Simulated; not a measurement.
# What r²SCAN and CCSD(T) cost for C3H10N2OSi

C3H10N2OSi (SMILES O[SiH]1NCCCN1) has 17 atoms, and is taken here as neutral and with spin multiplicity 1. A run at the CCSD(T)/def2-SVP level (152 basis functions) finished in 39 s, on 4 threads of an Arm Neoverse V1. Every run below took under a minute.

Neighbour distances include: Si–O 1.67 Å, Si–N 1.73 Å, C–N 1.45 Å, C–C 1.52 Å. Single points, run with an electronic-structure code. Each run used 4 threads of an Arm Neoverse V1.
- MP2 (def2-TZVPP, 368 functions; 11 frozen orbitals): 11 s; energy −593.65634 hartree, correlation energy −1.29009 hartree
- CCSD(T) (def2-SVP, 152 functions; 11 frozen orbitals): 39 s; energy −593.03159 hartree, correlation energy −1.13062 hartree

No ratio is drawn from the two times, since the runs differ in settings.

Another geometry was used too. Neighbour distances include: Si–O 1.62 Å, Si–N 1.72 Å, C–N 1.45 Å, C–C 1.52 to 1.53 Å. Single point, run with an electronic-structure code. Settings: def2-SVP (152 functions); no search from other starts. r²SCAN-D4 took 2.2 s on 4 threads of an Arm Neoverse V1. Result: energy −594.13362 hartree.

The CCSD(T)/def2-SVP run was launched with `dft run input.yaml --threads 4 --pin off --max-ram 7830MiB --events-out events.jsonl --progress --plain --runs-dir runs`.

Each time is the wall time of a single run on a host shared with other jobs, which makes it rough. The times of the program are those of a development build of December 2026. Unless noted, its times include a search for a lower state from other starts. Results belong to these settings; their convergence is not shown here.
